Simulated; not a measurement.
# What PBE and r²SCAN cost for BaCrO4

The system is a periodic cell of composition BaCrO4. A run at the r²SCAN level (24 atoms, 4×3×3 k mesh) took 3.5 min, on 1 thread of an Arm Neoverse V1. Every run below took under five minutes.

Cell: 24 atoms, space group P2_12_12_1, edges of 6.501, 7.109 and 7.926 Å, angles of 90°, 15.26 Å³ per atom. Single points with forces, stress, populations and field gradients, computed with an electronic-structure code. Settings: a 4×3×3 k mesh; no spin polarisation. Each one ran with 1 thread of an Arm Neoverse V1.
- PBE (plane waves to 420 eV with PAW): 1.9 min; gap 2.89 eV, pressure 2.7 GPa, largest force 0.325 eV/Å
- r²SCAN (plane waves to 500 eV with PAW): 3.5 min; gap 3.16 eV, pressure −1.1 GPa, largest force 0.342 eV/Å

No ratio is drawn from the two times, since the runs differ in settings.

The r²SCAN run was launched with `dft run input.yaml --threads 1 --pin off --max-ram 2560MiB --backend cpu --events-out ev --progress --plain --runs-dir out`.

Each time is the wall time of a single run on a host shared with other jobs, which makes it rough. The program was a development build of December 2026, and later builds may differ in speed. Gaps are read on the k mesh, which can miss the band edges. The results hold for the settings shown, and need not be converged.
